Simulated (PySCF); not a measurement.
# C12H22: results and run times by method

C12H22 (SMILES CCCCC1CC2CCC1CC2) has 34 atoms, and is taken here as neutral and with spin multiplicity 1. An NMR calculation at the CAM-B3LYP/6-31G* level (212 basis functions) took 76 s in PySCF, on 1 thread of an Intel Xeon Platinum 8488C (Sapphire Rapids). Every run below took under five minutes.

Neighbour distances: C–C 1.52 to 1.54 Å, C–H 1.09 to 1.10 Å. NMR calculation, computed with PySCF 2.14.0 (with in-house routines). Settings: 6-31G* (212 functions); density fitting. CAM-B3LYP took 76 s on 1 thread of an Intel Xeon Platinum 8488C (Sapphire Rapids). Result: mean C shielding 166.9 ppm, mean H shielding 30.92 ppm, HOMO–LUMO gap 12.18 eV.

Another geometry was used too. Neighbour distances: C–C 1.53 to 1.54 Å, C–H 1.09 to 1.10 Å. NMR calculation, run with PySCF 2.14.0 (with in-house routines). Settings: 6-31G* (212 functions); density fitting. OPBE took 83 s on 1 thread of an Intel Xeon Platinum 8488C (Sapphire Rapids). Result: mean C shielding 166.1 ppm, mean H shielding 30.77 ppm, HOMO–LUMO gap 7.79 eV.

Times are wall-clock times, each measured once on a host shared with other jobs, which makes it rough. Results belong to these settings; their convergence is not shown here.
